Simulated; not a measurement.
# What PBE and r²SCAN cost for CuCO3

The system is a crystal of composition CuCO3. A run at the r²SCAN level (10 atoms, 5×5×5 k mesh) needed 7.0 s, on 1 thread of an Intel Xeon 6975P-C (Granite Rapids).

Cell: 10 atoms, space group R-3c, edges of 5.752 Å, angles of 47.9°, 9.61 Å³ per atom. Single points with forces, stress and populations, run with an electronic-structure code. Settings: plane waves to 420 eV with PAW; spin-polarised. Each one ran with 1 thread of an Arm Neoverse N1.
- PBE (6×6×6 mesh): 90 s; no gap, pressure 0.0 GPa, largest force 0.002 eV/Å, net moment 2.00 μB
- PBEsol (12×12×12 mesh; also bands on a path, DOS and Bader charges): 18 min; no gap, pressure −6.1 GPa, largest force 0.042 eV/Å, net moment 1.99 μB

No cost ratio is given, since the runs differ in settings.

Another cell: 10 atoms, space group R-3c, edges of 4.525, 4.525 and 5.148 Å, angles of 63.9°, 116.1° and 120°, 7.87 Å³ per atom. Single point with forces and stress, computed with an electronic-structure code. Settings: plane waves to 500 eV with PAW; a 5×5×5 k mesh; no spin polarisation. r²SCAN took 7.0 s on 1 thread of an Intel Xeon 6975P-C (Granite Rapids). Result: no gap, pressure 26.3 GPa, largest force 0.087 eV/Å.

The r²SCAN run was launched with `dft run input.yaml --threads 1 --pin off --max-ram 2560MiB --backend cpu --events-out ev --progress --plain --runs-dir out`.

Each time is the wall time of a single run on a host shared with other jobs, which makes it rough. The times of the program are those of a development build of December 2026. With spin, its times can include a search for a lower state. Results belong to these settings; their convergence is not shown here.
